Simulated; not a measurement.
# Zn5H6O8: results and run times by method

Zn5H6O8 has 19 atoms, and is taken here as neutral and with spin multiplicity 3, which need not be its ground state. A run at the PBE0-D4/def2-SVP level (297 basis functions) finished in 67 s, on 4 threads of an Arm Neoverse V2.

Neighbour distances: Zn–Zn 2.67 to 2.96 Å, Zn–O 1.81 to 2.16 Å, O–H 0.97 to 0.98 Å. Single points, computed with an electronic-structure code. Settings: def2-SVP (297 functions); unrestricted; no search from other starts. Hardware for each run: 4 threads of an Arm Neoverse V2.
- PBE-D4 (started from an earlier run): 24 s; energy −9498.88568 hartree
- PBE0-D4: 67 s; energy −9498.97979 hartree

No ratio is drawn from the two times, since the runs differ in settings.

The PBE0-D4 run was launched with `dft run in.yaml --threads 4 --pin off --events-out ev --progress --plain --max-ram 6963MiB`.

Times are wall-clock times, each measured once on a host shared with other jobs, which makes it rough. The program was a development build of December 2026, and later builds may differ in speed. The results hold for the settings shown, and need not be converged.
